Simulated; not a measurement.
# CH6N2SSn: results and run times by method

CH6N2SSn has 11 atoms, and is taken here as neutral and with spin multiplicity 1. A run at the CCSD(T)/def2-TZVPP level (269 basis functions) finished in 7.1 min, on 4 threads of an Arm Neoverse V1.

Neighbour distances include: Sn–S 2.50 Å, Sn–N 2.07 to 2.39 Å, C–N 1.26 Å, S–H 1.34 Å. Single points, computed with an electronic-structure code. Settings: core potential. Each one ran with 4 threads of an Arm Neoverse V1.

| Method | Basis | Energy (hartree) | Correlation energy (hartree) | HOMO–LUMO gap (eV) | Dipole (D) | Wall time | Notes |
| --- | --- | --- | --- | --- | --- | --- | --- |
| LDA | def2-TZVPP (269 functions) | −760.84105 | – | 2.18 | – | 1.7 s |  |
| revPBE-D4 | def2-TZVPP (269 functions) | −763.78862 | – | 2.25 | – | 2.8 s |  |
| B97M-V | def2-TZVPP (269 functions) | −763.70827 | – | 2.68 | – | 13 s |  |
| r²SCAN-D4 | def2-TZVPP (269 functions) | −763.79983 | – | 2.65 | 3.92 | 6.5 s | also forces |
| CAM-B3LYP-D4 | def2-TZVPP (269 functions) | −763.76046 | – | 6.77 | – | 5.5 s |  |
| HSE06-D4 | def2-TZVPP (269 functions) | −763.50857 | – | 3.59 | – | 4.9 s |  |
| PBE0-D4 | def2-TZVPP (269 functions) | −763.52603 | – | 4.36 | – | 4.3 s |  |
| B2PLYP | def2-TZVPP (269 functions) | −763.37321 | – | – | – | 8.5 s | 12 frozen orbitals |
| MP2 | def2-QZVPP (503 functions) | −762.63178 | −1.35667 | – | – | 35 s | 12 frozen orbitals |
| RPA@PBE | def2-TZVPP (269 functions) | −762.87857 | −1.69206 | – | – | 11 s | 12 frozen orbitals |
| CCSD(T) | def2-TZVPP (269 functions) | −762.41602 | −1.16158 | – | – | 7.1 min | 12 frozen orbitals |

At the same numerical settings on the same kind of machine, B2PLYP/def2-TZVPP took about 5.0 times as long as LDA/def2-TZVPP, RPA@PBE/def2-TZVPP about 6.5 times and CCSD(T)/def2-TZVPP about 250 times. No ratio to LDA/def2-TZVPP is drawn for r²SCAN-D4/def2-TZVPP or MP2/def2-QZVPP, since the runs differ in settings.

The CCSD(T)/def2-TZVPP run was launched with `dft run in.yaml --threads 4 --pin off --events-out ev --progress --plain --max-ram 10444MiB`.

Each time is the wall time of a single run on a host shared with other jobs, which makes it rough. The program was a development build of December 2026, and later builds may differ in speed. Unless noted, its times include a search for a lower state from other starts. The results hold for the settings shown, and need not be converged.
